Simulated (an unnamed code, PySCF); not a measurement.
# Timings for C5H7: r²SCAN, CCSD(T) and more

C5H7 (SMILES C#C[CH-]CC) has 12 atoms, and is taken here with a charge of −1 and with spin multiplicity 1. A run at the CCSD(T)/def2-SVPD level (156 basis functions) needed 28 s in the unnamed code, on 4 threads of an Arm Neoverse V1.

Neighbour distances: C–C 1.28 to 1.53 Å, C–H 1.10 to 1.11 Å. Single points, computed with the unnamed code. Each one ran with 4 threads of an Arm Neoverse V1.

| Method | Basis | Energy (hartree) | Correlation energy (hartree) | Wall time | Notes |
| --- | --- | --- | --- | --- | --- |
| MP2 | def2-TZVPPD (304 functions) | −194.21574 | −0.84599 | 5.7 s | 5 frozen orbitals |
| CCSD(T) | def2-SVPD (156 functions) | −193.96685 | −0.80571 | 28 s | 5 frozen orbitals |

No cost ratio is given, since the runs differ in settings.

Neighbour distances: C–C 1.28 to 1.53 Å, C–H 1.10 to 1.11 Å. Single point, run with PySCF 2.14.0 (with in-house routines). Settings: ma-def2-TZVP (217 functions); density fitting; ωB97X-D3(BJ). Result: energy −194.82917 hartree, HOMO–LUMO gap 5.66 eV.

Another geometry was used too. Neighbour distances: C–C 1.25 to 1.55 Å, C–H 1.08 to 1.11 Å. Single point, computed with the unnamed code. Settings: def2-SVPD (156 functions); no search from other starts. r²SCAN-D4 took 1.8 s on 4 threads of an Arm Neoverse V1. Result: energy −194.39371 hartree.

The CCSD(T)/def2-SVPD run was launched with `dft run input.yaml --threads 4 --pin off --max-ram 7830MiB --events-out events.jsonl --progress --plain --runs-dir runs`.

Times are wall-clock times, each measured once on a shared host, where other jobs can slow it. The unnamed code was a development build of December 2026, and later builds may differ in speed. Unless noted, its times include a search for a lower state from other starts. Results belong to these settings; their convergence is not shown here.
